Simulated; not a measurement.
# GeNHO: results and run times by method

GeNHO has 4 atoms, and is taken here as neutral and with spin multiplicity 1. A run at the CCSDT(Q)/cc-pVTZ level (117 basis functions) needed 27 s, on one NVIDIA H100 GPU and 2 threads of an AMD EPYC 7R13 (Zen 3). Every run below took under a minute.

Neighbour distances: Ge–O 1.75 Å, Ge–N 1.64 Å, O–H 0.96 Å. Single points, computed with an electronic-structure code.

| Method | Basis | Energy (hartree) | Correlation energy (hartree) | Dipole (D) | Wall time | Hardware | Notes |
| --- | --- | --- | --- | --- | --- | --- | --- |
| PBE | cc-pVTZ (117 functions) | −2207.12342 | – | – | 2.3 s | 1 thread, AMD EPYC 7R13 (Zen 3) | unrestricted |
| B97M-V | cc-pVTZ (117 functions) | −2207.13961 | – | – | 8.5 s | 1 thread, AMD EPYC 7R13 (Zen 3) | unrestricted |
| r²SCAN | cc-pVTZ (117 functions) | −2207.49129 | – | 4.40 | 8.5 s | 1 thread, AMD EPYC 7R13 (Zen 3) | unrestricted; also forces |
| HF | cc-pVTZ (117 functions) | −2205.22078 | – | – | 19 s | 1 thread, AMD EPYC 7R13 (Zen 3) | unrestricted |
| B3LYP | cc-pVTZ (117 functions) | −2207.60728 | – | – | 5.5 s | 1 thread, AMD EPYC 7R13 (Zen 3) | unrestricted |
| PBE0 | cc-pVTZ (117 functions) | −2207.15123 | – | 4.55 | 7.0 s | 1 thread, AMD EPYC 7R13 (Zen 3) | unrestricted; also forces |
| ωB97M-V | cc-pVTZ (117 functions) | −2207.40344 | – | 4.63 | 18 s | 1 thread, AMD EPYC 7R13 (Zen 3) | unrestricted; also forces |
| B2PLYP | cc-pVTZ (117 functions) | −2207.07971 | – | – | 23 s | 1 thread, AMD EPYC 7R13 (Zen 3) | 16 frozen orbitals; unrestricted |
| MP2 | cc-pVDZ (60 functions) | −2205.50085 | −0.40149 | – | 2.6 s | 1 thread, Arm Neoverse V1 | 16 frozen orbitals; unrestricted; no search from other starts; density fitting; also forces |
| RPA@PBE | cc-pVTZ (117 functions) | −2206.02953 | −0.88337 | – | 3.8 s | 1 thread, AMD EPYC 7R13 (Zen 3) | 16 frozen orbitals; unrestricted |
| CCSD(T) | cc-pVTZ (117 functions) | −2205.81214 | −0.61053 | – | 29 s | 1 thread, AMD EPYC 7R13 (Zen 3) | 16 frozen orbitals; also forces |
| CCSDT(Q) | STO-3G (29 functions) | −2180.01202 | −0.20727 | – | 34 s | 1 thread, Arm Neoverse V1 | no frozen orbitals; unrestricted |
| CCSDT(Q) | cc-pVTZ (117 functions) | −2205.81616 | −0.61454 | – | 27 s | 1 × NVIDIA H100 + 2 threads, AMD EPYC 7R13 (Zen 3) | 16 frozen orbitals |

No ratio to PBE/cc-pVTZ is drawn for the higher levels, because of different hardware or settings or searches for a lower state. ⟨S²⟩ of the unrestricted determinant reaches 1.31, against 0.00 for a pure spin state. CCSDT(Q)/cc-pVTZ lies 4.02 millihartree below CCSD(T)/cc-pVTZ. The T1 diagnostic reaches 0.066, so coupled cluster is less dependable here than usual.

The CCSDT(Q)/cc-pVTZ run was launched with `dft run in.yaml --threads 2 --pin off --events-out ev --progress --plain --max-ram 15360MiB --backend cuda --devices 0, --max-vram 18GiB`.

Each time is the wall time of a single run on a shared host, where other jobs can slow it. Other jobs may have used the GPU too. The times of the program are those of a development build of December 2026. Unless noted, its times include a search for a lower state from other starts. Results belong to these settings; their convergence is not shown here.
